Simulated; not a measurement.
# CH3ClFSi2: results and run times by method

CH3ClFSi2 (SMILES Cl.[CH][Si](F)[SiH]) has 8 atoms, and is taken here as neutral and with spin multiplicity 2. A run at the r²SCAN-D4/def2-SVP level (97 basis functions) took 6.6 s, on 2 threads of an Intel Xeon Platinum 8259CL (Cascade Lake). Every run below took under ten seconds.

Neighbour distances include: Si–Si 2.27 Å, Si–F 1.67 Å, Si–C 1.73 Å, Cl–H 1.28 Å. No bond of normal length joins CH2FSi2 and HCl, which come within 1.92 Å. Single points, computed with an electronic-structure code. Settings: unrestricted. Hardware for each run: 2 threads of an Intel Xeon Platinum 8259CL (Cascade Lake).
- r²SCAN-D4 (def2-SVP, 97 functions; no search from other starts): 6.6 s; energy −1178.21713 hartree
- HF (STO-3G, 40 functions): 3.3 s; energy −1162.76846 hartree

No ratio is drawn from the two times, since the runs differ in settings. ⟨S²⟩ of the unrestricted determinant reaches 1.62, against 0.75 for a pure spin state.

The r²SCAN-D4/def2-SVP run was launched with `dft run input.yaml --threads 2 --pin off --max-ram 4350MiB --events-out events.jsonl --progress --plain --runs-dir runs`.

Each time is the wall time of a single run on a host shared with other jobs, which makes it rough. The times of the program are those of a development build of December 2026. Unless noted, its times include a search for a lower state from other starts. The results hold for the settings shown, and need not be converged.
